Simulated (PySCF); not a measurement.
# The cost of calculations on C5H8ClFO

C5H8ClFO (SMILES CC(=O)C(CF)CCl) has 16 atoms, and is taken here as neutral and with spin multiplicity 1. A TDDFT calculation at the PBE0/def2-SVPD level (237 basis functions) needed 42 s in PySCF, on 1 thread of an Arm Neoverse V1. Every run below took under a minute.

Neighbour distances include: C–Cl 1.78 Å, C–F 1.37 Å, C–O 1.20 Å, C–C 1.50 to 1.53 Å. TDDFT calculations with polarisability, computed with PySCF 2.14.0 (with in-house routines). Settings: density fitting. Each run used 1 thread of an Arm Neoverse V1.

| Method | Basis | Lowest singlet excitation (eV) | HOMO–LUMO gap (eV) | Wall time | Notes |
| --- | --- | --- | --- | --- | --- |
| B97-D | 3-21G (92 functions) | 4.38 | 4.14 | 11 s | 3 singlets; Tamm–Dancoff |
| PBE0 | def2-SVPD (237 functions) | 4.44 | 6.70 | 42 s | 6 singlets and 2 triplets |

No ratio is drawn from the two times, since the runs differ in settings.

Times are wall-clock times, each measured once on a host shared with other jobs, which makes it rough. Results belong to these settings; their convergence is not shown here.
